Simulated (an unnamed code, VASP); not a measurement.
# Mg5Se5 at 2 levels of theory: results, times and hardware

The system is an interface cell of composition Mg5Se5. A relaxation of the atoms and part of the cell at the r²SCAN level (10 atoms, 9×9×2 k mesh) took 75 s in the unnamed code, on 4 threads of an Intel Xeon Platinum 8259CL (Cascade Lake).

Starting cell: 10 atoms, edges of 4.206, 4.206 and 17.170 Å, angles of 90°, 90° and 120°. Relaxation of the atoms and part of the cell, run with the unnamed code. Further output: fields on a grid. Settings: plane waves to 500 eV with PAW (an earlier set); a 9×9×2 k mesh; no spin polarisation. r²SCAN took 75 s on 4 threads of an Intel Xeon Platinum 8259CL (Cascade Lake). Result: gap 3.36 eV.

Another structure of this composition: 10 atoms, edges of 4.198, 4.198 and 17.103 Å, angles of 90°, 90° and 120°. Single point with forces, stress and fields on a grid, run with VASP 6.6.1. Settings: plane waves to 520 eV with PAW (Mg, Se); a 9×9×2 k mesh; no spin polarisation; PBEsol, with 1 MPI rank on an Intel Xeon. Result: gap 2.54 eV.

The r²SCAN run was launched with `dft run input.yaml --threads 4 --pin off --max-ram 10240MiB --backend cpu --events-out ev --progress --plain --runs-dir out`.

Times are wall-clock times, each measured once on a shared host, where other jobs can slow it. The times of the unnamed code are those of a development build of December 2026. Gaps lie between the cell's highest filled and lowest empty level on the k mesh. Results belong to these settings; their convergence is not shown here.
